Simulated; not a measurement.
What HF and r²SCAN cost for C2H8Ge2

C2H8Ge2 (SMILES C[CH]([GeH])[GeH3]) has 12 atoms, and is taken here as neutral and with spin multiplicity 1. A run at the r²SCAN-D4/def2-SVP level (132 basis functions) took 1.4 s, on 2 threads of an Intel Xeon 6975P-C (Granite Rapids).

Neighbour distances: Ge–C 1.99 to 2.01 Å, C–C 1.52 Å, Ge–H 1.50 to 1.62 Å, C–H 1.09 to 1.10 Å. Single points, computed with an electronic-structure code. Each one ran with 2 threads of an Intel Xeon 6975P-C (Granite Rapids).

Method     Basis                     Energy (hartree)  Wall time  Notes
r²SCAN-D4  def2-SVP (132 functions)  −4234.33003       1.4 s      no search from other starts
HF         STO-3G (54 functions)     −4182.93474       0.24 s

No ratio is drawn from the two times, since the runs differ in settings.

The r²SCAN-D4/def2-SVP run was launched with:
    dft run input.yaml --threads 2 --pin off --max-ram 4350MiB --events-out events.jsonl --progress --plain --runs-dir runs

Each time is the wall time of a single run on a shared host, where other jobs can slow it. The program was a development build of December 2026, and later builds may differ in speed. Unless noted, its times include a search for a lower state from other starts. Results belong to these settings; their convergence is not shown here.
